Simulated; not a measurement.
# CH2MgOSn: results and run times by method

CH2MgOSn has 6 atoms, and is taken here as neutral and with spin multiplicity 1. A run at the r²SCAN-D4/def2-SVP level (82 basis functions) finished in 1.4 s, on 2 threads of an Arm Neoverse V2. Every run below took under ten seconds.

Neighbour distances include: Mg–Sn 2.58 Å, Sn–O 2.34 Å, Mg–O 2.58 Å, Mg–C 2.28 Å. Single points, run with an electronic-structure code. Each one ran with 2 threads of an Arm Neoverse V2.

| Method | Basis | Energy (hartree) | Wall time | Notes |
| --- | --- | --- | --- | --- |
| r²SCAN-D4 | def2-SVP (82 functions) | −528.67888 | 1.4 s | no search from other starts; core potential |
| HF | STO-3G (48 functions) | −6272.69573 | 0.32 s |  |

No ratio is drawn from the two times, since the runs differ in settings.

The r²SCAN-D4/def2-SVP run was launched with `dft run input.yaml --threads 2 --pin off --max-ram 4350MiB --events-out events.jsonl --progress --plain --runs-dir runs`.

Each time is the wall time of a single run on a host shared with other jobs, which makes it rough. The times of the program are those of a development build of December 2026. Unless noted, its times include a search for a lower state from other starts. Results belong to these settings; their convergence is not shown here.
